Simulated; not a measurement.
# Timings for C3H3GaO: r²SCAN, CCSD(T) and more

C3H3GaO has 8 atoms, and is taken here as neutral and with spin multiplicity 1. A run at the CCSD(T)/def2-SVP level (103 basis functions) needed 10 s, on 2 threads of an Arm Neoverse V1.

Neighbour distances: Ga–O 1.83 Å, C–O 1.40 Å, C–C 1.21 to 1.47 Å, C–H 1.07 to 1.11 Å. Single points, run with an electronic-structure code. Each run used 2 threads of an Arm Neoverse V1.
- MP2 (def2-TZVPP, 214 functions; 13 frozen orbitals): 5.4 s; energy −2114.39533 hartree, correlation energy −0.90163 hartree
- CCSD(T) (def2-SVP, 103 functions; 13 frozen orbitals): 10 s; energy −2113.83240 hartree, correlation energy −0.80936 hartree

No ratio is drawn from the two times, since the runs differ in settings.

Another geometry was used too. Neighbour distances: Ga–O 1.74 Å, C–O 1.41 Å, C–C 1.20 to 1.45 Å, C–H 1.05 to 1.10 Å. Single point, computed with an electronic-structure code. Settings: def2-SVP (103 functions); no search from other starts. r²SCAN-D4 took 1.8 s on 2 threads of an Arm Neoverse V1. Result: energy −2115.63580 hartree.

The CCSD(T)/def2-SVP run was launched with `dft run input.yaml --threads 2 --pin off --max-ram 4350MiB --events-out events.jsonl --progress --plain --runs-dir runs`.

Each time is the wall time of a single run on a shared host, where other jobs can slow it. The program was a development build of December 2026, and later builds may differ in speed. Unless noted, its times include a search for a lower state from other starts. Results belong to these settings; their convergence is not shown here.
